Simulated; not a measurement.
How long does PBE0 take for C4H12N?

C4H12N (SMILES C[N+](C)(C)C) has 17 atoms, and is taken here with a charge of +1 and with spin multiplicity 3, which need not be its ground state. A run at the PBE0-D4/def2-TZVP level (227 basis functions) took 24 s, on 4 threads of an Arm Neoverse V1.

Neighbour distances: C–N 1.51 Å, C–H 1.10 Å. Single points, run with an electronic-structure code. Settings: def2-TZVP (227 functions); unrestricted; no search from other starts. Each one ran with 4 threads of an Arm Neoverse V1.

Method   Energy (hartree)  Wall time  Notes
PBE-D4   −213.59324        34 s       started from an earlier run
PBE0-D4  −213.59563        24 s

No ratio is drawn from the two times, since the runs differ in settings.

The PBE0-D4 run was launched with:
    dft run in.yaml --threads 4 --pin off --events-out ev --progress --plain --max-ram 4787MiB

Times are wall-clock times, each measured once on a host shared with other jobs, which makes it rough. The times of the program are those of a development build of December 2026. The results hold for the settings shown, and need not be converged.
